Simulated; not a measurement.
What HF and r²SCANh cost for C2H9AlAsCl

C2H9AlAsCl has 14 atoms, and is taken here with a charge of −1 and with spin multiplicity 2. A run at the r²SCANh-D3(BJ)-ATM/STO-3G level (55 basis functions) took 7.0 s, on 4 threads of an Intel Xeon Platinum 8488C (Sapphire Rapids).

Neighbour distances include: Al–As 2.70 Å, Al–Cl 2.15 Å, Al–C 1.96 Å, As–H 1.51 Å. Single point, computed with an electronic-structure code. Settings: STO-3G (55 functions); unrestricted. r²SCANh-D3(BJ)-ATM took 7.0 s on 4 threads of an Intel Xeon Platinum 8488C (Sapphire Rapids). Result: energy −2985.86506 hartree.

Another geometry was used too. Neighbour distances include: Al–As 2.73 Å, Al–Cl 2.27 Å, Al–C 1.90 to 1.92 Å, As–H 1.44 to 1.57 Å. The geometry need not be a minimum. Single point with forces, computed with an electronic-structure code. Settings: def2-TZVPP (320 functions); unrestricted. HF took 40 s on 4 threads of an Intel Xeon Platinum 8488C (Sapphire Rapids). Result: energy −3016.61394 hartree.

The r²SCANh-D3(BJ)-ATM/STO-3G run was launched with:
    dft run in.yaml --threads 4 --pin off --events-out ev --progress --plain --max-ram 11315MiB

Each time is the wall time of a single run on a shared host, where other jobs can slow it. The times of the program are those of a development build of December 2026. Unless noted, its times include a search for a lower state from other starts. Results belong to these settings; their convergence is not shown here.
